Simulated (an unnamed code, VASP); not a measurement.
# NbAuSb2 at 2 levels of theory: results, times and hardware

The system is a crystal of composition NbAuSb2. A relaxation of cell and atoms at the r²SCAN+rVV10 level (8 atoms, 6×4×4 k mesh) took 2.4 h in VASP, with 1 MPI rank on an Intel Xeon (Emerald Rapids).

Starting cell: 8 atoms, space group Pmmn, edges of 4.923, 6.070 and 5.464 Å, angles of 90°, 20.41 Å³ per atom. Relaxation of cell and atoms, computed with VASP 6.6.1. Settings: plane waves to 550 eV with PAW (Au, Nb_sv, Sb); a 6×4×4 k mesh; no spin polarisation. r²SCAN+rVV10 took 2.4 h with 1 MPI rank on an Intel Xeon (Emerald Rapids). Result: relaxed volume 20.85 Å³/atom, no gap.

The time of r²SCAN+rVV10 includes a first relaxation with PBE, which took 20 min.

Starting cell: 8 atoms, space group P1, edges of 4.908, 6.112 and 5.494 Å, angles of 90°, 89.7° and 90.7°, 20.60 Å³ per atom. Relaxation of cell and atoms, run with the unnamed code. Further output: fields on a grid. Settings: plane waves to 420 eV with PAW; a 4×4×4 k mesh; no spin polarisation; PBEsol. Result: relaxed volume 20.51 Å³/atom, no gap.

Each step of the r²SCAN+rVV10 run was launched with `mpirun -np 1 vasp_std > vasp.out`.

Each time is the wall time of a single run on a host shared with other jobs, which makes it rough. The unnamed code was a development build of December 2026. Results belong to these settings; their convergence is not shown here.
